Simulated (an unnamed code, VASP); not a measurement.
# Timings for Na3ScBr6: PBE, PBE0 and more

The system is a crystal of composition Na3ScBr6. A run at the PBE0 level (20 atoms, 6×6×2 k mesh) took 4.9 min in the unnamed code, on 6 threads of an Intel Xeon 6975P-C (Granite Rapids).

Cell: 20 atoms, space group P-31c, edges of 7.269, 7.269 and 13.101 Å, angles of 90°, 90° and 120°, 29.98 Å³ per atom. Single points with forces, stress, DOS, Bader charges, populations and fields on a grid, run with the unnamed code. Settings: a 6×6×2 k mesh; no spin polarisation. Each one ran with 6 threads of an Intel Xeon 6975P-C (Granite Rapids).
- r²SCAN (plane waves to 500 eV with PAW (an earlier set); also bands on a path): 52 s; gap 3.81 eV, pressure 0.0 GPa, largest force 0.004 eV/Å
- PBE0 (plane waves to 420 eV with PAW (an earlier set)): 4.9 min; gap 5.56 eV, pressure 0.2 GPa, largest force 0.077 eV/Å

No cost ratio is given, since the runs differ in settings.

Starting cell: 20 atoms, space group P-31c, edges of 7.251, 7.251 and 13.081 Å, angles of 90°, 90° and 120°, 29.78 Å³ per atom. Relaxation of cell and atoms, run with the unnamed code. Settings: plane waves to 500 eV with PAW (an earlier set); a 6×6×2 k mesh; no spin polarisation. r²SCAN took 51 s on 6 threads of an Intel Xeon 6975P-C (Granite Rapids). Result: relaxed volume 29.98 Å³/atom, gap 3.81 eV.

Another cell: 20 atoms, space group P-31c, edges of 7.390, 7.390 and 13.284 Å, angles of 90°, 90° and 120°, 31.41 Å³ per atom. Single point with forces, stress and fields on a grid, run with VASP 6.6.1. Settings: plane waves to 520 eV with PAW (Br, Na_pv, Sc_sv); a 3×3×2 k mesh; no spin polarisation; PBE. Result: gap 3.39 eV, pressure 0.0 GPa, largest force 0.017 eV/Å.

The PBE0 run was launched with `dft run input.yaml --threads 6 --pin off --max-ram 14336MiB --backend cpu --events-out ev --progress --plain --runs-dir out`.

Each time is the wall time of a single run on a host shared with other jobs, which makes it rough. The unnamed code was a development build of December 2026, and later builds may differ in speed. Gaps are read on the k mesh, which can miss the band edges. The results hold for the settings shown, and need not be converged.
